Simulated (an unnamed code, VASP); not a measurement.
# What PBE and r²SCAN cost for TmCu

The system is a crystal of composition TmCu. A run at the r²SCAN level (2 atoms, 5×5×5 shifted k mesh) finished in 88 s in VASP, with 1 MPI rank on an Intel Xeon Platinum 8488C (Sapphire Rapids).

Starting cell: 2 atoms, space group P4/mmm, edges of 3.190, 3.190 and 3.732 Å, angles of 90°, 18.99 Å³ per atom. Relaxation of cell and atoms, run with the unnamed code. Settings: plane waves to 690 eV with PAW (another set); an 18×18×16 k mesh; no spin polarisation; PBE. Result: relaxed volume 19.84 Å³/atom, no gap.

Another cell: 2 atoms, edges of 3.368, 3.368 and 3.408 Å, angles of 90°, 19.34 Å³ per atom. Single point with forces, stress and populations, computed with VASP 6.6.1. Settings: plane waves to 520 eV with PAW (Cu, Tm); a 5×5×5 shifted k mesh; no spin polarisation. r²SCAN took 88 s with 1 MPI rank on an Intel Xeon Platinum 8488C (Sapphire Rapids). Result: no gap, pressure 2.6 GPa.

The time of r²SCAN includes a first step with PBE, which took 28 s.

Each step of the r²SCAN run was launched with `mpirun -np 1 vasp_std > vasp.out`.

Each time is the wall time of a single run on a shared host, where other jobs can slow it. The unnamed code was a development build of December 2026. The results hold for the settings shown, and need not be converged.
